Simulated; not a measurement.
# What PBE and r²SCAN cost for SmMn2Ge2

The system is a crystal of composition SmMn2Ge2. A run at the r²SCAN level (5 atoms, 9×9×9 k mesh) took 2.5 min, on 2 threads of an AMD EPYC 9R45 (Zen 5). Every run below took under five minutes.

Cell: 5 atoms, space group I4/mmm, edges of 6.264 Å, angles of 141.5°, 141.5° and 55.6°, 18.94 Å³ per atom. Single points with forces and stress, computed with an electronic-structure code. Settings: a 9×9×9 k mesh.

| Method | Basis | Gap (eV) | Pressure (GPa) | Largest force (eV/Å) | Net moment (μB) | Wall time | Hardware | Notes |
| --- | --- | --- | --- | --- | --- | --- | --- | --- |
| PBE | PAW, 420 eV | none | −14.3 | 1.973 | – | 18 s | 2 threads, Arm Neoverse V1 | no spin polarisation |
| PBEsol | PAW, 420 eV | none | −18.7 | 2.034 | – | 21 s | 1 thread, Intel Xeon at 2.3 GHz | no spin polarisation |
| r²SCAN | PAW, 500 eV | none | 2.8 | – | 13.41 | 2.5 min | 2 threads, AMD EPYC 9R45 (Zen 5) | spin-polarised; also bands on a path and band characters |

No ratio to PBE is drawn for r²SCAN, since the runs differ in hardware and settings. The forces show that the atoms are well away from equilibrium.

The r²SCAN run was launched with `dft run input.yaml --threads 2 --pin off --max-ram 5632MiB --backend cpu --events-out ev --progress --plain --runs-dir out`.

Each time is the wall time of a single run on a shared host, where other jobs can slow it. The times of the program are those of a development build of December 2026. With spin, its times can include a search for a lower state. Some runs may not have reached the lowest state. The results hold for the settings shown, and need not be converged.
